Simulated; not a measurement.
# GaNH2TeS: results and run times by method

GaNH2TeS (SMILES [TeH+2]#[S]1=[Ga-2][NH]1) has 6 atoms, and is taken here as neutral and with spin multiplicity 1. A run at the r²SCAN-D4/def2-SVP level (100 basis functions) finished in 9.7 s, on 1 thread of an AMD EPYC (Zen 3).

Neighbour distances include: Te–S 2.44 Å, Ga–S 2.60 Å, Ga–N 1.95 Å, N–S 1.69 Å. Single points, computed with an electronic-structure code. Hardware for each run: 1 thread of an AMD EPYC (Zen 3).
- r²SCAN-D4 (def2-SVP, 100 functions; no search from other starts; core potential): 9.7 s; energy −2646.65184 hartree
- HF (STO-3G, 61 functions): 22 s; energy −8896.04213 hartree

No ratio is drawn from the two times, since the runs differ in settings. A busy host probably lengthened the run of r²SCAN-D4/def2-SVP.

The r²SCAN-D4/def2-SVP run was launched with `dft run input.yaml --threads 1 --pin off --max-ram 2610MiB --events-out events.jsonl --progress --plain --runs-dir runs`.

Times are wall-clock times, each measured once on a host shared with other jobs, which makes it rough. The program was a development build of December 2026, and later builds may differ in speed. Unless noted, its times include a search for a lower state from other starts. Results belong to these settings; their convergence is not shown here.
